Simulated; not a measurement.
# C2H5O2Si at 11 levels of theory: results, times and hardware

C2H5O2Si (SMILES CC(=O)O[SiH2]) has 10 atoms, and is taken here as neutral and with spin multiplicity 2. A run at the CCSD(T)/def2-TZVPP level (236 basis functions) took 21 min, on 4 threads of an Arm Neoverse V2.

Neighbour distances include: Si–O 1.70 Å, C–O 1.20 to 1.34 Å, C–C 1.49 Å, Si–H 1.49 Å. Single points, computed with an electronic-structure code. Settings: unrestricted. Each one ran with 4 threads of an Arm Neoverse V2.

| Method | Basis | Energy (hartree) | Correlation energy (hartree) | Dipole (D) | Wall time | Notes |
| --- | --- | --- | --- | --- | --- | --- |
| LDA | def2-TZVPP (236 functions) | −516.30013 | – | – | 1.6 s |  |
| revPBE-D4 | def2-TZVPP (236 functions) | −519.16004 | – | – | 2.8 s |  |
| B97M-V | def2-TZVPP (236 functions) | −519.14728 | – | – | 14 s |  |
| r²SCAN-D4 | def2-TZVPP (236 functions) | −519.12523 | – | 1.90 | 7.5 s | also forces |
| HSE06-D4 | def2-TZVPP (236 functions) | −518.87668 | – | – | 4.9 s |  |
| PBE0-D4 | def2-TZVPP (236 functions) | −518.89495 | – | – | 4.5 s |  |
| r²SCAN0-D4 | def2-TZVPP (236 functions) | −519.08814 | – | – | 8.5 s |  |
| B2PLYP | def2-TZVPP (236 functions) | −518.97925 | – | – | 7.0 s | 9 frozen orbitals |
| MP2 | def2-QZVPP (448 functions) | −518.40718 | −0.95579 | – | 27 s | 9 frozen orbitals |
| RPA@PBE | def2-TZVPP (236 functions) | −518.80966 | −1.44741 | – | 9.0 s | 9 frozen orbitals |
| CCSD(T) | def2-TZVPP (236 functions) | −518.38950 | −0.95782 | – | 21 min | 9 frozen orbitals |

No ratio to LDA/def2-TZVPP is drawn for the higher levels, because of different settings or searches for a lower state.

The CCSD(T)/def2-TZVPP run was launched with `dft run in.yaml --threads 4 --pin off --events-out ev --progress --plain --max-ram 10444MiB`.

Times are wall-clock times, each measured once on a shared host, where other jobs can slow it. The program was a development build of December 2026, and later builds may differ in speed. Unless noted, its times include a search for a lower state from other starts. The results hold for the settings shown, and need not be converged.
